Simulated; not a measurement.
# C2H6Cu: results and run times by method

C2H6Cu has 9 atoms, and is taken here with a charge of +1 and with spin multiplicity 1. A run at the CCSD(T)/def2-TZVPPD level (243 basis functions) took 25 s, on 4 threads of an Intel Xeon 6975P-C (Granite Rapids). Every run below took under a minute.

Neighbour distances: Cu–C 2.43 Å, C–C 1.52 Å, C–H 1.09 to 1.13 Å. Single points, computed with an electronic-structure code. Settings: def2-TZVPPD (243 functions). Each one ran with 4 threads of an Intel Xeon 6975P-C (Granite Rapids).

| Method | Energy (hartree) | Correlation energy (hartree) | HOMO–LUMO gap (eV) | Wall time | Notes |
| --- | --- | --- | --- | --- | --- |
| PBE-D4 | −1719.72958 | – | – | 1.1 s |  |
| r²SCAN-D4 | −1720.02108 | – | – | 1.6 s |  |
| B3LYP-D4 | −1720.15891 | – | – | 1.4 s |  |
| PBE0-D4 | −1719.75376 | – | 5.69 | 1.4 s |  |
| ωB97M-V | −1719.95117 | – | – | 3.8 s |  |
| CCSD(T) | −1718.80139 | −0.83538 | – | 25 s | 11 frozen orbitals |

At the same numerical settings on the same kind of machine, r²SCAN-D4 took about 1.5 times as long as PBE-D4, ωB97M-V about 3.6 times and CCSD(T) about 23 times.

The CCSD(T) run was launched with `dft run in.yaml --threads 4 --pin off --events-out ev --progress --plain --max-ram 9574MiB`.

Times are wall-clock times, each measured once on a shared host, where other jobs can slow it. The times of the program are those of a development build of December 2026. Unless noted, its times include a search for a lower state from other starts. The results hold for the settings shown, and need not be converged.
